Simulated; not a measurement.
# Timings for C2H4OSi: PBE, CCSD(T) and more

C2H4OSi has 8 atoms, and is taken here as neutral and with spin multiplicity 1. A run at the CCSD(T)/def2-TZVPP level (191 basis functions) took 91 s, on 2 threads of an Arm Neoverse N1.

Neighbour distances: Si–C 1.89 Å, C–O 1.24 to 1.26 Å, Si–H 1.48 to 1.49 Å, C–H 1.11 Å. Single points, computed with an electronic-structure code. Settings: def2-TZVPP (191 functions). Each one ran with 2 threads of an Arm Neoverse N1.
- PBE-D4: 3.0 s; energy −442.84798 hartree
- r²SCAN-D4: 7.0 s; energy −443.05512 hartree
- B3LYP-D4: 4.4 s; energy −443.19877 hartree
- PBE0-D4: 4.3 s; energy −442.85984 hartree, HOMO–LUMO gap 4.29 eV
- ωB97M-V: 15 s; energy −443.07209 hartree
- CCSD(T) (8 frozen orbitals): 91 s; energy −442.40842 hartree, correlation energy −0.72999 hartree

At the same numerical settings on the same kind of machine, r²SCAN-D4 took about 2.4 times as long as PBE-D4, ωB97M-V about 4.9 times and CCSD(T) about 31 times. The T1 diagnostic reaches 0.052, so coupled cluster is less dependable here than usual.

The CCSD(T) run was launched with `dft run in.yaml --threads 2 --pin off --events-out ev --progress --plain --max-ram 4352MiB`.

Times are wall-clock times, each measured once on a host shared with other jobs, which makes it rough. The program was a development build of December 2026, and later builds may differ in speed. Unless noted, its times include a search for a lower state from other starts. Results belong to these settings; their convergence is not shown here.
